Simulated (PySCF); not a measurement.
# Timings for C6H6NS2: CAM-B3LYP and PBE0

C6H6NS2 (SMILES CN=Cc1ccsc1[S-]) has 15 atoms, and is taken here with a charge of −1 and with spin multiplicity 1. An NMR calculation at the PBE0/pcSseg-1 level (197 basis functions) took 65 s in PySCF, on 1 thread of an Arm Neoverse N1. Every run below took under five minutes.

Neighbour distances: C–S 1.67 to 1.78 Å, C–N 1.28 to 1.43 Å, C–C 1.35 to 1.42 Å, C–H 1.07 to 1.10 Å. NMR calculations with field gradients, run with PySCF 2.14.0 (with in-house routines). Settings: density fitting. Each one ran with 1 thread of an Arm Neoverse N1.

| Method | Basis | Mean C shielding (ppm) | Mean H shielding (ppm) | HOMO–LUMO gap (eV) | Wall time | Notes |
| --- | --- | --- | --- | --- | --- | --- |
| CAM-B3LYP | def2-SVPD (242 functions) | 66.1 | 26.46 | 6.08 | 99 s |  |
| PBE0 | pcSseg-1 (197 functions) | 55.2 | 26.46 | 4.17 | 65 s | also a triplet excitation |

No cost ratio is given, since the runs differ in settings.

Each time is the wall time of a single run on a shared host, where other jobs can slow it. Results belong to these settings; their convergence is not shown here.
